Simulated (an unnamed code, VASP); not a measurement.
# The cost of calculations on BeGeSb2

The system is a crystal of composition BeGeSb2. A run at the HSE06 level (8 atoms, 4×4×2 k mesh) took 67 s in the unnamed code, on one NVIDIA H100 GPU and 2 threads of an AMD EPYC 7R13 (Zen 3).

Cell: 8 atoms, space group P-4m2, edges of 4.232, 4.232 and 11.528 Å, angles of 90°, 25.81 Å³ per atom. Single points with forces, stress and bands on a path, run with the unnamed code. Settings: no spin polarisation.
- PBE (plane waves to 420 eV with PAW; 6×6×2 mesh): 26 s on 2 threads of an AMD EPYC 7R13 (Zen 3); no gap, pressure 1.3 GPa, largest force 0.235 eV/Å
- r²SCAN (plane waves to 500 eV with PAW; 6×6×2 mesh): 22 s on 2 threads of an AMD EPYC 7R13 (Zen 3); no gap, pressure 0.0 GPa, largest force 0.002 eV/Å
- HSE06 (plane waves to 420 eV with PAW; 4×4×2 mesh): 67 s on one NVIDIA H100 GPU and 2 threads of an AMD EPYC 7R13 (Zen 3); gap 0.09 eV, pressure −0.5 GPa, largest force 0.102 eV/Å

No ratio to PBE is drawn for r²SCAN or HSE06, since the runs differ in hardware or settings.

Starting cell: 4 atoms, space group P-4m2, edges of 4.208, 4.208 and 5.866 Å, angles of 90°, 25.96 Å³ per atom. Relaxations of cell and atoms, run with VASP 6.6.1. Settings: plane waves to 600 eV with PAW (Be, Ge_d, Sb); a 6×6×4 k mesh; no spin polarisation.
- PBEsol: relaxed volume 25.09 Å³/atom, no gap
- r²SCAN: relaxed volume 25.51 Å³/atom, no gap

The cell relaxes to 25.51 Å³ per atom with r²SCAN, against 25.09 with PBEsol.

Each step of the r²SCAN (VASP) run was launched with `mpirun -np 1 vasp_std > vasp.out`.

Times are wall-clock times, each measured once on a host shared with other jobs, which makes it rough. Other jobs may have used the GPU too. The unnamed code was a development build of December 2026, and later builds may differ in speed. Gaps are read on the k mesh, which can miss the band edges. Results belong to these settings; their convergence is not shown here.
